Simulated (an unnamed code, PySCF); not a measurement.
# The cost of calculations on C5H7N3S

C5H7N3S (SMILES CSc1cnc(C)nn1) has 16 atoms, and is taken here as neutral and with spin multiplicity 1.

Neighbour distances include: C–S 1.74 to 1.81 Å, N–N 1.30 Å, C–N 1.31 to 1.35 Å, C–C 1.41 to 1.49 Å. Single points, run with the unnamed code. Each run used 4 threads of an Arm Neoverse V1.

| Method | Basis | Energy (hartree) | Wall time | Notes |
| --- | --- | --- | --- | --- |
| r²SCAN-D4 | def2-SVP (165 functions) | −756.53513 | 3.3 s | no search from other starts |
| HF | STO-3G (56 functions) | −745.45753 | 0.30 s |  |

No cost ratio is given, since the runs differ in settings.

Neighbour distances include: C–S 1.74 to 1.81 Å, N–N 1.30 Å, C–N 1.31 to 1.35 Å, C–C 1.41 to 1.49 Å. NMR calculation with field gradients, computed with PySCF 2.14.0 (with in-house routines). Settings: pcSseg-1 (195 functions); density fitting; PBE0. Result: mean C shielding 80.3 ppm, mean H shielding 28.03 ppm, HOMO–LUMO gap 4.88 eV.

The r²SCAN-D4/def2-SVP run was launched with `dft run input.yaml --threads 4 --pin off --max-ram 7830MiB --events-out events.jsonl --progress --plain --runs-dir runs`.

Each time is the wall time of a single run on a shared host, where other jobs can slow it. The unnamed code was a development build of December 2026, and later builds may differ in speed. Unless noted, its times include a search for a lower state from other starts. Results belong to these settings; their convergence is not shown here.
